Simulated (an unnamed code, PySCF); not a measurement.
The cost of calculations on CH4Al

CH4Al has 6 atoms, and is taken here with a charge of +1 and with spin multiplicity 1. A run at the CCSDT(Q)/cc-pVDZ level (52 basis functions) took 6.5 s in the unnamed code, on 1 thread of an Arm Neoverse V2.

Neighbour distances: Al–C 1.97 Å, Al–H 1.61 Å, C–H 1.09 to 1.10 Å. Single points, computed with the unnamed code. Settings: cc-pVDZ (52 functions). Hardware for each run: 1 thread of an Arm Neoverse V2.

Method         Energy (hartree)  Correlation energy (hartree)  HOMO–LUMO gap (eV)  Wall time  Notes
BLYP           −282.58669        –                             –                   0.60 s
PBE            −282.40983        –                             2.94                0.60 s
r²SCAN         −282.55250        –                             –                   1.4 s
HF             −281.80939        –                             –                   0.36 s     unrestricted
B3LYP          −282.63473        –                             –                   0.72 s
PBE0           −282.44267        –                             4.90                0.69 s
ωB97M-V        −282.56214        –                             8.86                2.9 s
B2PLYP         −282.44037        –                             –                   1.1 s      6 frozen orbitals
MP2            −282.01502        −0.20563                      –                   0.24 s     no frozen orbitals
RPA@PBE        −282.16312        −0.36964                      –                   1.3 s      6 frozen orbitals
MRCISD+Q(8,8)  −282.04411        –                             –                   7.5 s      frozen core
CCSD(T)        −282.04329        −0.23391                      –                   0.45 s     6 frozen orbitals
BCCD(T)        −282.04329        −0.23391                      –                   0.54 s     6 frozen orbitals
CCSDT(Q)       −282.04441        −0.23502                      –                   6.5 s      6 frozen orbitals

At the same numerical settings on the same kind of machine, RPA@PBE took about 0.90 times as long as r²SCAN, MRCISD+Q(8,8) about 5.2 times and CCSDT(Q) about 4.5 times. A ratio under one can come from fewer iterations or a quieter host. No ratio to r²SCAN is drawn for some of the others, because of a very short run. CCSDT(Q) lies 1.12 millihartree below CCSD(T).

Another geometry was used too. Neighbour distances: Al–C 1.90 Å, Al–H 1.56 Å, C–H 1.10 Å. Single points, computed with PySCF 2.14.0 (with in-house routines). Each one ran with 1 thread of an Arm Neoverse V1.

Method       Basis                         Energy (hartree)  Correlation energy (hartree)  HOMO–LUMO gap (eV)  Notes
HF           ma-def2-TZVP (100 functions)  −281.86430        –                             13.41               density fitting
PBE0-D3(BJ)  def2-TZVP (92 functions)      −282.49916        –                             7.67                density fitting
MP2          ma-def2-TZVP (100 functions)  −282.09073        −0.22642                      –                   6 frozen orbitals
CCSD(T)      ma-def2-TZVP (100 functions)  −282.12670        −0.26239                      –                   6 frozen orbitals

No ratio to HF/ma-def2-TZVP is drawn for PBE0-D3(BJ)/def2-TZVP, MP2/ma-def2-TZVP or CCSD(T)/ma-def2-TZVP, since the runs differ in settings. MP2/ma-def2-TZVP gives 86 % of the correlation energy of CCSD(T)/ma-def2-TZVP.

The CCSDT(Q)/cc-pVDZ run was launched with:
    dft run in.yaml --threads 1 --pin off --events-out ev --progress --plain --max-ram 2393MiB

Each time is the wall time of a single run on a shared host, where other jobs can slow it. The times of the unnamed code are those of a development build of December 2026. Unless noted, its times include a search for a lower state from other starts. The results hold for the settings shown, and need not be converged.
